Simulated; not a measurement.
# The cost of calculations on C2H7ClSn

C2H7ClSn has 11 atoms, and is taken here as neutral and with spin multiplicity 3, which need not be its ground state. A run at the PBE0-D4/def2-TZVP level (191 basis functions) finished in 43 s, on 4 threads of an Intel Xeon at 2.5 GHz. Every run below took under a minute.

Neighbour distances: Sn–Cl 2.39 Å, Sn–C 2.16 Å, Sn–H 1.73 Å, C–H 1.11 Å. Single points, computed with an electronic-structure code. Settings: def2-TZVP (191 functions); unrestricted; no search from other starts; core potential. Each one ran with 4 threads of an Intel Xeon at 2.5 GHz.

| Method | Energy (hartree) | Wall time | Notes |
| --- | --- | --- | --- |
| PBE-D4 | −754.50980 | 15 s | started from an earlier run |
| r²SCAN-D4 | −754.80537 | 29 s | started from an earlier run |
| PBE0-D4 | −754.55638 | 43 s |  |

No ratio to PBE-D4 is drawn for r²SCAN-D4 or PBE0-D4, because of different settings or a start from an earlier run.

The PBE0-D4 run was launched with `dft run in.yaml --threads 4 --pin off --events-out ev --progress --plain --max-ram 3916MiB`.

Times are wall-clock times, each measured once on a host shared with other jobs, which makes it rough. The times of the program are those of a development build of December 2026. Results belong to these settings; their convergence is not shown here.
